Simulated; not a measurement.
C8H11F6N3O4S2 at 7 levels of theory: results, times and hardware

C8H11F6N3O4S2 (SMILES CCn1cc[n+](C)c1.O=S(=O)([N-]S(=O)(=O)C(F)(F)F)C(F)(F)F) has 34 atoms, and is taken here as neutral and with spin multiplicity 1. A run at the RPA@PBE/def2-SVP level (385 basis functions) needed 5.5 s, on one NVIDIA H100 GPU and 2 threads of an AMD EPYC 7R13 (Zen 3), building on an earlier run.

Neighbour distances include: S–O 1.46 to 1.48 Å, N–S 1.61 to 1.62 Å, C–S 1.86 to 1.89 Å, C–F 1.32 to 1.34 Å. No bond of normal length joins C6H11N2 and C2F6NO4S2, which come within 2.03 Å. Single points, run with an electronic-structure code. Each one ran with one NVIDIA H100 GPU and 2 threads of an AMD EPYC 7R13 (Zen 3).

Method     Basis                      Energy (hartree)  Correlation energy (hartree)  HOMO–LUMO gap (eV)  Dipole (D)  Wall time  Notes
PBE-D4     def2-SVP (385 functions)   −2168.93334       –                             4.05                –           3.5 s      no search from other starts; started from an earlier run
r²SCAN-D4  def2-TZVP (791 functions)  −2171.97659       –                             4.72                –           5.5 s      no search from other starts; density fitting; started from an earlier run
HF         6-31G (237 functions)      −2162.55532       –                             –                   9.77        10 s       also forces
HSE06-D4   cc-pVDZ (385 functions)    −2170.26024       –                             –                   9.55        8.0 s      unrestricted; no search from other starts; also forces
PBE0-D4    def2-SVP (385 functions)   −2168.98947       –                             6.65                –           3.5 s      no search from other starts; started from an earlier run
MP2        def2-SVP (385 functions)   −2165.99691       −3.71543                      –                   –           3.1 s      31 frozen orbitals; no search from other starts; started from an earlier run
RPA@PBE    def2-SVP (385 functions)   −2167.59333       −5.55484                      –                   –           5.5 s      31 frozen orbitals; no search from other starts; started from an earlier run

No ratio to PBE-D4/def2-SVP is drawn for the higher levels, because of different settings or a start from an earlier run.

The RPA@PBE/def2-SVP run was launched with:
    dft run in.yaml --threads 2 --pin off --events-out ev --progress --plain --max-ram 31744MiB --backend cuda --devices 0, --max-vram 18GiB

Each time is the wall time of a single run on a host shared with other jobs, which makes it rough. Other jobs may have used the GPU too. The program was a development build of December 2026, and later builds may differ in speed. Unless noted, its times include a search for a lower state from other starts. Results belong to these settings; their convergence is not shown here.
